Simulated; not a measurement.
The cost of calculations on C4H14Si2

C4H14Si2 (SMILES CCC[SiH2]C[SiH3]) has 20 atoms, and is taken here as neutral and with spin multiplicity 1. A run at the CCSD(T)/def2-SVP level (162 basis functions) needed 42 s, on 4 threads of an Arm Neoverse V1.

Neighbour distances: Si–C 1.88 to 1.89 Å, C–C 1.53 Å, Si–H 1.50 Å, C–H 1.10 to 1.11 Å. Single points, run with an electronic-structure code. Each run used 4 threads of an Arm Neoverse V1.

Method   Basis                       Energy (hartree)  Correlation energy (hartree)  Wall time  Notes
MP2      def2-TZVPP (404 functions)  −738.55129        −0.96799                      13 s       14 frozen orbitals
CCSD(T)  def2-SVP (162 functions)    −738.11710        −0.90981                      42 s       14 frozen orbitals

No cost ratio is given, since the runs differ in settings.

Another geometry was used too. Neighbour distances: Si–C 1.90 Å, C–C 1.52 to 1.53 Å, Si–H 1.46 to 1.47 Å, C–H 1.09 Å. Single point, computed with an electronic-structure code. Settings: def2-SVP (162 functions); no search from other starts. r²SCAN-D4 took 2.6 s on 4 threads of an Arm Neoverse V1. Result: energy −739.39003 hartree.

The CCSD(T)/def2-SVP run was launched with:
    dft run input.yaml --threads 4 --pin off --max-ram 7830MiB --events-out events.jsonl --progress --plain --runs-dir runs

Times are wall-clock times, each measured once on a shared host, where other jobs can slow it. The times of the program are those of a development build of December 2026. Unless noted, its times include a search for a lower state from other starts. Results belong to these settings; their convergence is not shown here.
